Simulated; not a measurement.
# How long does PBE0 take for C16H10S6?

C16H10S6 (SMILES Sc1ccc(-c2ccc(-c3ccc(-c4ccc(S)s4)s3)s2)s1) has 32 atoms, and is taken here as neutral and with spin multiplicity 3, which need not be its ground state. A run at the PBE0-D4/def2-TZVP level (778 basis functions) finished in 21 s, on one NVIDIA H100 GPU and 2 threads of an AMD EPYC 7R13 (Zen 3). Every run below took under a minute.

Neighbour distances: C–S 1.75 to 1.76 Å, C–C 1.39 to 1.44 Å, S–H 1.36 to 1.37 Å, C–H 1.10 Å. Single points, computed with an electronic-structure code. Settings: def2-TZVP (778 functions); unrestricted; no search from other starts; density fitting. Each run used one NVIDIA H100 GPU and 2 threads of an AMD EPYC 7R13 (Zen 3).

| Method | Energy (hartree) | Wall time | Notes |
| --- | --- | --- | --- |
| PBE-D4 | −3003.37679 | 8.5 s | started from an earlier run |
| PBE0-D4 | −3003.57942 | 21 s |  |

No ratio is drawn from the two times, since the runs differ in settings.

The PBE0-D4 run was launched with `dft run in.yaml --threads 2 --pin off --events-out ev --progress --plain --max-ram 32768MiB --backend cuda --devices 0, --max-vram 18GiB`.

Times are wall-clock times, each measured once on a shared host, where other jobs can slow it. Other jobs may have used the GPU too. The program was a development build of December 2026, and later builds may differ in speed. Results belong to these settings; their convergence is not shown here.
